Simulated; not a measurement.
# In31O47Cl at 3 levels of theory: results, times and hardware

The system is a supercell of composition In31O47Cl with a charge of −2 per cell. A run at the HSE06 level (79 atoms, 1×1×1 k mesh) took 2.8 min, on 8 threads of an Intel Xeon Platinum 8259CL (Cascade Lake), building on an earlier run.

Cell: 79 atoms, edges of 10.289 Å, angles of 90°, 13.79 Å³ per atom. Single points with forces, computed with an electronic-structure code. Settings: a 1×1×1 k mesh; no spin polarisation. Each one ran with 8 threads of an Intel Xeon Platinum 8259CL (Cascade Lake).
- PBE (plane waves to 420 eV with PAW (an earlier set); started from an earlier run): 5.0 s; gap 0.56 eV, largest force 0.016 eV/Å
- r²SCAN (plane waves to 500 eV with PAW (an earlier set)): 20 s; gap 1.01 eV, largest force 0.401 eV/Å
- HSE06 (plane waves to 420 eV with PAW (an earlier set); started from an earlier run; also populations and analysis of states): 2.8 min; gap 2.00 eV, largest force 0.591 eV/Å

No ratio to PBE is drawn for r²SCAN or HSE06, since the runs differ in settings. The gap is 1.44 eV wider with HSE06 than with PBE.

The HSE06 run was launched with `dft run input.yaml --threads 8 --pin off --max-ram 19783MiB --backend cpu --events-out ev --progress --plain --runs-dir out`.

Each time is the wall time of a single run on a shared host, where other jobs can slow it. The program was a development build of December 2026, and later builds may differ in speed. Gaps lie between the cell's highest filled and lowest empty level on the k mesh. The results hold for the settings shown, and need not be converged.
